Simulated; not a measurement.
C3HSe at 3 levels of theory: results, times and hardware

C3HSe (SMILES [C]#CC=[Se]) has 5 atoms, and is taken here as neutral and with spin multiplicity 2. A run at the MP2/def2-TZVPP level (155 basis functions) finished in 1.7 min, on 1 thread of an Arm Neoverse V1.

Neighbour distances: C–Se 1.83 Å, C–C 1.28 to 1.35 Å, C–H 1.09 Å. Single points, run with an electronic-structure code. Settings: unrestricted. Each run used 1 thread of an Arm Neoverse V1.

Method  Basis                       Energy (hartree)  Correlation energy (hartree)  Dipole (D)  Wall time  Notes
PBE0    def2-TZVPD (177 functions)  −2515.88114       –                             4.84        44 s       also forces
MP2     def2-TZVPP (155 functions)  −2514.49303       −0.60127                      –           1.7 min    12 frozen orbitals

No ratio is drawn from the two times, since the runs differ in settings. ⟨S²⟩ of the unrestricted determinant reaches 2.08, against 0.75 for a pure spin state.

Another geometry was used too. Neighbour distances: C–Se 1.77 Å, C–C 1.22 to 1.38 Å, C–H 1.09 Å. Single point, computed with an electronic-structure code. Settings: def2-SVP (79 functions); unrestricted; no search from other starts. r²SCAN-D4 took 5.7 s on 1 thread of an Arm Neoverse V1. Result: energy −2515.81002 hartree.

The MP2/def2-TZVPP run was launched with:
    dft run input.yaml --threads 1 --pin off --max-ram 2610MiB --events-out events.jsonl --progress --plain --runs-dir runs

Each time is the wall time of a single run on a host shared with other jobs, which makes it rough. The times of the program are those of a development build of December 2026. Unless noted, its times include a search for a lower state from other starts. Results belong to these settings; their convergence is not shown here.
